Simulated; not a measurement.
# How long does PBE0 take for Be7?

Be7 has 7 atoms, and is taken here as neutral and with spin multiplicity 3, which need not be its ground state. A run at the PBE0/def2-TZVP level (133 basis functions) took 6.0 s, on 4 threads of an Arm Neoverse V2. Every run below took under ten seconds.

Neighbour distances: Be–Be 2.01 to 2.36 Å. Single points, computed with an electronic-structure code. Settings: def2-TZVP (133 functions); unrestricted; no search from other starts. Each run used 4 threads of an Arm Neoverse V2.

| Method | Energy (hartree) | Wall time | Notes |
| --- | --- | --- | --- |
| PBE | −102.80624 | 4.0 s | started from an earlier run |
| r²SCAN | −102.95543 | 9.0 s | started from an earlier run |
| PBE0 | −102.83466 | 6.0 s |  |

No ratio to PBE is drawn for r²SCAN or PBE0, because of different settings or a start from an earlier run. ⟨S²⟩ of the unrestricted determinant reaches 2.67, against 2.00 for a pure spin state.

The PBE0 run was launched with `dft run in.yaml --threads 4 --pin off --events-out ev --progress --plain --max-ram 3916MiB`.

Times are wall-clock times, each measured once on a shared host, where other jobs can slow it. The times of the program are those of a development build of December 2026. The results hold for the settings shown, and need not be converged.
